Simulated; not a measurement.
# W4Si5: results and run times by method

W4Si5 has 9 atoms, and is taken here as neutral and with spin multiplicity 1. A run at the PBE0-D4/def2-TZVP level (345 basis functions) finished in 63 s, on 4 threads of an Intel Xeon at 2.5 GHz, building on an earlier run. Every run below took under five minutes.

Neighbour distances: W–W 2.33 to 3.90 Å, W–Si 2.40 to 2.77 Å, Si–Si 2.35 to 2.71 Å. Single points, run with an electronic-structure code. Settings: def2-TZVP (345 functions); no search from other starts; core potential; started from an earlier run. Each run used 4 threads of an Intel Xeon at 2.5 GHz.

| Method | Energy (hartree) | HOMO–LUMO gap (eV) | Dipole (D) | Wall time | Notes |
| --- | --- | --- | --- | --- | --- |
| PBE-D4 | −1715.42079 | 0.38 | 5.03 | 29 s | also forces |
| r²SCAN-D4 | −1715.89600 | 0.49 | – | 50 s |  |
| PBE0-D4 | −1715.24422 | 1.58 | – | 63 s |  |

No ratio to PBE-D4 is drawn for r²SCAN-D4 or PBE0-D4, since the runs differ in settings.

The PBE0-D4 run was launched with `dft run in.yaml --threads 4 --pin off --events-out ev --progress --plain --max-ram 6963MiB`.

Each time is the wall time of a single run on a shared host, where other jobs can slow it. The program was a development build of December 2026, and later builds may differ in speed. Results belong to these settings; their convergence is not shown here.
